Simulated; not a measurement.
# Ga46SnO72: results and run times by method

The system is a supercell of composition Ga46SnO72 with a charge of +1 per cell. A run at the HSE06 level (119 atoms, 1×1×1 shifted k mesh) finished in 2.1 min, on one NVIDIA GB200 GPU and 8 threads of an Arm Neoverse V2.

Cell: 119 atoms, edges of 12.277, 9.142 and 11.621 Å, angles of 90°, 103.7° and 90°, 10.65 Å³ per atom. Single points with forces, populations and analysis of states, run with an electronic-structure code. Settings: a 1×1×1 shifted k mesh; spin-polarised; symmetry off; total moment held.
- LDA (plane waves to 420 eV with PAW): 16 s on one NVIDIA H100 GPU and 4 threads of an AMD EPYC 7R13 (Zen 3); gap 0.15 eV, largest force 0.383 eV/Å, net moment 1.00 μB
- PBE (plane waves to 420 eV with PAW): 20 s on one NVIDIA H100 GPU and 4 threads of an AMD EPYC 7R13 (Zen 3); gap 0.17 eV, largest force 0.308 eV/Å, net moment 1.00 μB
- r²SCAN (plane waves to 500 eV with PAW): 30 s on one NVIDIA H100 GPU and 4 threads of an AMD EPYC 7R13 (Zen 3); gap 0.24 eV, largest force 0.561 eV/Å, net moment 1.00 μB
- HSE06 (plane waves to 420 eV with PAW): 2.1 min on one NVIDIA GB200 GPU and 8 threads of an Arm Neoverse V2; gap 0.84 eV, largest force 1.397 eV/Å, net moment 1.00 μB
- PBE0 (plane waves to 420 eV with PAW): 4.7 min on one NVIDIA H100 GPU and 4 threads of an AMD EPYC 7R13 (Zen 3); gap 1.59 eV, largest force 1.519 eV/Å, net moment 1.00 μB

No ratio to PBE is drawn for r²SCAN, HSE06 or PBE0, because of different hardware or settings or possibly different states.

The HSE06 run was launched with `dft run in.yaml --threads 8 --pin off --max-ram 118750MiB --runs-dir r --events-out ev --progress --plain --backend cuda --devices 0, --max-vram 170GiB`.

Times are wall-clock times, each measured once on a shared host, where other jobs can slow it. Other jobs may have used the GPU too. The program was a development build of December 2026, and later builds may differ in speed. With spin, its times can include a search for a lower state. Gaps lie between the cell's highest filled and lowest empty level on the k mesh. Some runs may not have reached the lowest state. The results hold for the settings shown, and need not be converged.
